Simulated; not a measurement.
# The cost of calculations on C2HGeLi

C2HGeLi (SMILES [Li-]1[C]2=[CH][Ge+]12) has 5 atoms, and is taken here as neutral and with spin multiplicity 1. A run at the CCSD(T)/def2-TZVPP level (143 basis functions) needed 45 s, on 1 thread of an Arm Neoverse V1.

Neighbour distances include: Ge–C 1.94 to 2.11 Å, Li–Ge 2.75 Å, C–C 1.33 Å, Li–C 1.87 Å. Single points, run with an electronic-structure code. Each one ran with 1 thread of an Arm Neoverse V1.
- PBE0 (def2-TZVPD, 154 functions; also forces): 6.6 s; energy −2160.91270 hartree, HOMO–LUMO gap 3.40 eV, dipole 4.55 D
- CCSD(T) (def2-TZVPP, 143 functions; 11 frozen orbitals): 45 s; energy −2159.70222 hartree, correlation energy −0.62079 hartree

No cost ratio is given, since the runs differ in settings.

Another geometry was used too. Neighbour distances include: Ge–C 1.91 to 2.17 Å, Li–Ge 2.62 Å, C–C 1.32 Å, Li–C 1.90 Å. Single point, run with an electronic-structure code. Settings: def2-SVP (74 functions); no search from other starts. r²SCAN-D4 took 2.6 s on 1 thread of an Arm Neoverse V1. Result: energy −2160.87784 hartree.

The CCSD(T)/def2-TZVPP run was launched with `dft run input.yaml --threads 1 --pin off --max-ram 2610MiB --events-out events.jsonl --progress --plain --runs-dir runs`.

Times are wall-clock times, each measured once on a host shared with other jobs, which makes it rough. The times of the program are those of a development build of December 2026. Unless noted, its times include a search for a lower state from other starts. Results belong to these settings; their convergence is not shown here.
